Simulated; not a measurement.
# The cost of calculations on Sn3GeO8

The system is a crystal of composition Sn3GeO8. A run at the r²SCAN level (12 atoms, 6×6×6 k mesh) needed 3.2 min, on 4 threads of an Arm Neoverse V2.

Cell: 12 atoms, space group P2, edges of 4.693, 5.720 and 5.190 Å, angles of 90°, 91.3° and 90°, 11.61 Å³ per atom. Single points with forces, stress, bands on a path, DOS, populations and fields on a grid, computed with an electronic-structure code. Settings: a 6×6×6 k mesh; no spin polarisation. Each one ran with 4 threads of an Arm Neoverse V2.

| Method | Basis | Gap (eV) | Pressure (GPa) | Largest force (eV/Å) | Wall time |
| --- | --- | --- | --- | --- | --- |
| PBE | PAW, 420 eV | 0.99 | 0.0 | 0.008 | 1.9 min |
| r²SCAN | PAW, 500 eV | 1.62 | −8.4 | 0.156 | 3.2 min |

No cost ratio is given, since the runs differ in settings.

The r²SCAN run was launched with `dft run input.yaml --threads 4 --pin off --max-ram 8192MiB --backend cpu --events-out ev --progress --plain --runs-dir out`.

Each time is the wall time of a single run on a host shared with other jobs, which makes it rough. The program was a development build of December 2026, and later builds may differ in speed. Gaps are read on the k mesh, which can miss the band edges. The results hold for the settings shown, and need not be converged.
